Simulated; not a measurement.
# What HF and r²SCAN cost for GaSi3HF

GaSi3HF (SMILES [F][Ga][Si]1=[Si]=[SiH]1) has 6 atoms, and is taken here as neutral and with spin multiplicity 2. A run at the r²SCAN-D4/def2-SVP level (105 basis functions) needed 7.8 s, on 2 threads of an Arm Neoverse V2. Every run below took under a minute.

Neighbour distances: Ga–Si 2.72 Å, Ga–F 1.91 Å, Si–Si 2.28 to 2.44 Å, Si–H 1.50 Å. Single points, computed with an electronic-structure code. Settings: unrestricted. Hardware for each run: 2 threads of an Arm Neoverse V2.
- r²SCAN-D4 (def2-SVP, 105 functions; no search from other starts): 7.8 s; energy −2892.99089 hartree
- HF (STO-3G, 51 functions): 26 s; energy −2856.21247 hartree

No cost ratio is given, since the runs differ in settings. ⟨S²⟩ of the unrestricted determinant reaches 2.25, against 0.75 for a pure spin state.

The r²SCAN-D4/def2-SVP run was launched with `dft run input.yaml --threads 2 --pin off --max-ram 4350MiB --events-out events.jsonl --progress --plain --runs-dir runs`.

Each time is the wall time of a single run on a host shared with other jobs, which makes it rough. The program was a development build of December 2026, and later builds may differ in speed. Unless noted, its times include a search for a lower state from other starts. Results belong to these settings; their convergence is not shown here.
